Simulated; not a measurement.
The cost of calculations on Cu2Se2

Cu2Se2 has 4 atoms, and is taken here with a charge of −1 and with spin multiplicity 2. A run at the PBE0-D4/def2-TZVPD level (210 basis functions) needed 15 s, on 4 threads of an Arm Neoverse V2. Every run below took under a minute.

Neighbour distances: Cu–Se 2.27 Å, Cu–Cu 2.53 Å. Single points, computed with an electronic-structure code. Settings: def2-TZVPD (210 functions); unrestricted; no search from other starts. Each run used 4 threads of an Arm Neoverse V2.

Method     Energy (hartree)  Wall time  Notes
PBE-D4     −8083.16815       8.0 s      started from an earlier run
r²SCAN-D4  −8084.31746       16 s       started from an earlier run
PBE0-D4    −8083.29616       15 s

No ratio to PBE-D4 is drawn for r²SCAN-D4 or PBE0-D4, because of different settings or a start from an earlier run. The highest filled level lies above zero in at least one run, where the extra charge is then held only by the finite basis.

The PBE0-D4 run was launched with:
    dft run in.yaml --threads 4 --pin off --events-out ev --progress --plain --max-ram 4787MiB

Times are wall-clock times, each measured once on a shared host, where other jobs can slow it. The times of the program are those of a development build of December 2026. Results belong to these settings; their convergence is not shown here.
